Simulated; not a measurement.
# The cost of calculations on C4H3BrF2O

C4H3BrF2O (SMILES FC(F)=C(Br)C1CO1) has 11 atoms, and is taken here as neutral and with spin multiplicity 1. A run at the r²SCAN-D4/def2-SVP level (145 basis functions) took 2.2 s, on 4 threads of an Arm Neoverse V1. Every run below took under ten seconds.

Neighbour distances include: C–Br 1.89 Å, C–F 1.32 to 1.33 Å, C–O 1.40 Å, C–C 1.33 to 1.49 Å. Single points, run with an electronic-structure code. Each run used 4 threads of an Arm Neoverse V1.

| Method | Basis | Energy (hartree) | Wall time | Notes |
| --- | --- | --- | --- | --- |
| r²SCAN-D4 | def2-SVP (145 functions) | −3002.35832 | 2.2 s | no search from other starts |
| HF | STO-3G (56 functions) | −2965.87769 | 0.26 s |  |

No ratio is drawn from the two times, since the runs differ in settings.

The r²SCAN-D4/def2-SVP run was launched with `dft run input.yaml --threads 4 --pin off --max-ram 7830MiB --events-out events.jsonl --progress --plain --runs-dir runs`.

Each time is the wall time of a single run on a host shared with other jobs, which makes it rough. The times of the program are those of a development build of December 2026. Unless noted, its times include a search for a lower state from other starts. The results hold for the settings shown, and need not be converged.
